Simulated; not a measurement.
Timings for C4H2Te: HF and r²SCAN

C4H2Te (SMILES C#CC1=C[Te]1) has 7 atoms, and is taken here as neutral and with spin multiplicity 1. A run at the r²SCAN-D4/def2-SVP level (92 basis functions) finished in 2.4 s, on 1 thread of an Arm Neoverse V2.

Neighbour distances: C–Te 2.16 to 2.28 Å, C–C 1.21 to 1.35 Å, C–H 1.05 to 1.06 Å. Single points, computed with an electronic-structure code. Each one ran with 1 thread of an Arm Neoverse V2.

Method     Basis                    Energy (hartree)  Wall time  Notes
r²SCAN-D4  def2-SVP (92 functions)  −421.38019        2.4 s      no search from other starts; core potential
HF         STO-3G (49 functions)    −6697.69615       0.52 s

No ratio is drawn from the two times, since the runs differ in settings.

The r²SCAN-D4/def2-SVP run was launched with:
    dft run input.yaml --threads 1 --pin off --max-ram 2610MiB --events-out events.jsonl --progress --plain --runs-dir runs

Times are wall-clock times, each measured once on a host shared with other jobs, which makes it rough. The times of the program are those of a development build of December 2026. Unless noted, its times include a search for a lower state from other starts. Results belong to these settings; their convergence is not shown here.
